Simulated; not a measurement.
Timings for LiSi48O96: PBE, HSE06 and more

The system is a supercell of composition LiSi48O96 with a charge of −1 per cell. A run at the HSE06 level (145 atoms, 1×1×1 k mesh) took 3.7 min, on 8 threads of an Intel Xeon Platinum 8488C (Sapphire Rapids), building on an earlier run. Every run below took under five minutes.

Cell: 145 atoms, edges of 11.362, 14.372 and 14.189 Å, angles of 90°, 90° and 108.4°, 15.16 Å³ per atom. Single points with forces, computed with an electronic-structure code. Settings: no spin polarisation. Hardware for each run: 8 threads of an Intel Xeon Platinum 8488C (Sapphire Rapids).

Method  Basis                         k mesh         Gap (eV)  Largest force (eV/Å)  Wall time  Notes
PBE     PAW (an earlier set), 420 eV  2×2×2 shifted  0.41      0.093                 2.1 min    started from an earlier run; also populations and analysis of states
r²SCAN  PAW (an earlier set), 500 eV  1×1×1          1.14      0.337                 23 s
HSE06   PAW (an earlier set), 420 eV  1×1×1          1.19      0.381                 3.7 min    started from an earlier run; also populations and analysis of states

No ratio to PBE is drawn for r²SCAN or HSE06, since the runs differ in settings. At one k point in this cell, the results of HSE06 may be off.

The HSE06 run was launched with:
    dft run input.yaml --threads 8 --pin off --max-ram 19783MiB --backend cpu --events-out ev --progress --plain --runs-dir out

Times are wall-clock times, each measured once on a shared host, where other jobs can slow it. The times of the program are those of a development build of December 2026. Gaps lie between the cell's highest filled and lowest empty level on the k mesh. Results belong to these settings; their convergence is not shown here.
